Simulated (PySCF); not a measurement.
The cost of calculations on C2H5FGaN

C2H5FGaN (SMILES C#[C][GaH-]([NH3+])[F]) has 10 atoms, and is taken here as neutral and with spin multiplicity 1. An NMR calculation at the B3LYP/pcSseg-2 level (277 basis functions) needed 40 s in PySCF, on 1 thread of an Arm Neoverse V1.

Neighbour distances include: Ga–F 1.78 Å, Ga–N 2.11 Å, Ga–C 1.94 Å, C–C 1.22 Å. NMR calculations, computed with PySCF 2.14.0 (with in-house routines). Settings: pcSseg-2 (277 functions); density fitting. Each one ran with 1 thread of an Arm Neoverse V1.

Method     Mean C shielding (ppm)  Mean H shielding (ppm)  HOMO–LUMO gap (eV)  Wall time
KT3        94.7                    29.04                   4.97                50 s
PBE        82.9                    28.88                   5.16                52 s
B3LYP      81.6                    29.04                   6.58                40 s
CAM-B3LYP  81.4                    28.95                   9.25                58 s
PBE0       84.4                    28.91                   7.16                47 s

At the same numerical settings on the same kind of machine, PBE0 took about 0.90 times as long as PBE. A ratio under one can come from fewer iterations or a quieter host.

Each time is the wall time of a single run on a host shared with other jobs, which makes it rough. Results belong to these settings; their convergence is not shown here.
